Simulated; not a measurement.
# BSiP: results and run times by method

BSiP has 3 atoms, and is taken here as neutral and with spin multiplicity 1. A run at the CCSDT(Q)/cc-pVTZ level (98 basis functions) took 22 s, on one NVIDIA H100 GPU and 2 threads of an AMD EPYC 7R13 (Zen 3). Every run below took under a minute.

Neighbour distances: Si–P 2.13 Å, B–P 1.81 Å, B–Si 2.03 Å. Single points, computed with an electronic-structure code.

| Method | Basis | Energy (hartree) | Correlation energy (hartree) | Wall time | Hardware | Notes |
| --- | --- | --- | --- | --- | --- | --- |
| PBE | cc-pVTZ (98 functions) | −655.26041 | – | 7.5 s | 1 thread, AMD EPYC 7R13 (Zen 3) | unrestricted |
| revPBE | cc-pVTZ (98 functions) | −655.47643 | – | 8.5 s | 1 thread, AMD EPYC 7R13 (Zen 3) | unrestricted |
| r²SCAN | cc-pVTZ (98 functions) | −655.53233 | – | 19 s | 1 thread, AMD EPYC 7R13 (Zen 3) | unrestricted |
| HF | cc-pVTZ (98 functions) | −654.26776 | – | 7.0 s | 1 thread, AMD EPYC 7R13 (Zen 3) | unrestricted |
| B3LYP | cc-pVTZ (98 functions) | −655.63390 | – | 8.5 s | 1 thread, AMD EPYC 7R13 (Zen 3) | unrestricted |
| PBE0 | cc-pVTZ (98 functions) | −655.31342 | – | 9.0 s | 1 thread, AMD EPYC 7R13 (Zen 3) | unrestricted |
| ωB97M-V | cc-pVTZ (98 functions) | −655.55298 | – | 43 s | 1 thread, AMD EPYC 7R13 (Zen 3) | unrestricted |
| B2PLYP | cc-pVTZ (98 functions) | −655.33030 | – | 14 s | 1 thread, AMD EPYC 7R13 (Zen 3) | 11 frozen orbitals; unrestricted |
| MP2 | def2-SVP (50 functions) | −654.26328 | −0.26820 | 0.78 s | 1 thread, Arm Neoverse V1 | 11 frozen orbitals; also forces |
| RPA@PBE | cc-pVTZ (98 functions) | −654.78840 | −0.55608 | 9.5 s | 1 thread, AMD EPYC 7R13 (Zen 3) | 11 frozen orbitals; unrestricted |
| CCSD(T) | cc-pVTZ (98 functions) | −654.62506 | −0.35728 | 22 s | 1 × NVIDIA H100 + 2 threads, AMD EPYC 7R13 (Zen 3) | 11 frozen orbitals; unrestricted |
| CCSDT | cc-pVDZ (50 functions) | −654.53991 | −0.31813 | 45 s | 1 thread, Arm Neoverse V1 | 11 frozen orbitals; also forces |
| CCSDT(Q) | cc-pVTZ (98 functions) | −654.63123 | −0.38316 | 22 s | 1 × NVIDIA H100 + 2 threads, AMD EPYC 7R13 (Zen 3) | 11 frozen orbitals |

No ratio to PBE/cc-pVTZ is drawn for the higher levels, because of different hardware or settings or searches for a lower state. ⟨S²⟩ of the unrestricted determinant reaches 0.86, against 0.00 for a pure spin state. The T1 diagnostic reaches 0.081, so coupled cluster is less dependable here than usual.

The CCSDT(Q)/cc-pVTZ run was launched with `dft run in.yaml --threads 2 --pin off --events-out ev --progress --plain --max-ram 24576MiB --backend cuda --devices 0, --max-vram 18GiB`.

Times are wall-clock times, each measured once on a shared host, where other jobs can slow it. Other jobs may have used the GPU too. The program was a development build of December 2026, and later builds may differ in speed. Unless noted, its times include a search for a lower state from other starts. The results hold for the settings shown, and need not be converged.
